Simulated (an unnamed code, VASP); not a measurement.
The cost of calculations on InBi

The system is a crystal of composition InBi.

Cell: 2 atoms, space group Pm-3m, edges of 3.873 Å, angles of 90°, 29.04 Å³ per atom. Single points with forces, stress and bands on a path, run with the unnamed code. Settings: a 6×6×6 k mesh; no spin polarisation. Hardware for each run: 2 threads of an Arm Neoverse V2.

Method  Basis        Gap (eV)  Pressure (GPa)  Wall time  Notes
PBE     PAW, 420 eV  none      1.3             1.4 s
r²SCAN  PAW, 500 eV  none      0.0             2.7 s      also fields on a grid

No ratio is drawn from the two times, since the runs differ in settings.

The cell is the same as above. Single point with fields on a grid, computed with VASP 6.6.1. Settings: plane waves to 400 eV with PAW (Bi_d, In_d); a 4×4×4 k mesh; no spin polarisation; HSE06. Result: no gap, pressure 0.2 GPa.

Starting cell: 2 atoms, space group Pm-3m, edges of 3.911 Å, angles of 90°, 29.91 Å³ per atom. Relaxation of cell and atoms, computed with the unnamed code. Settings: plane waves to 500 eV with PAW; a 6×6×6 k mesh; no spin polarisation. r²SCAN took 6.2 s on 2 threads of an Arm Neoverse V2. Result: relaxed volume 29.04 Å³/atom, no gap.

Each step of the HSE06 run was launched with:
    mpirun -np 1 vasp_std > vasp.out

Times are wall-clock times, each measured once on a host shared with other jobs, which makes it rough. The unnamed code was a development build of December 2026, and later builds may differ in speed. Results belong to these settings; their convergence is not shown here.
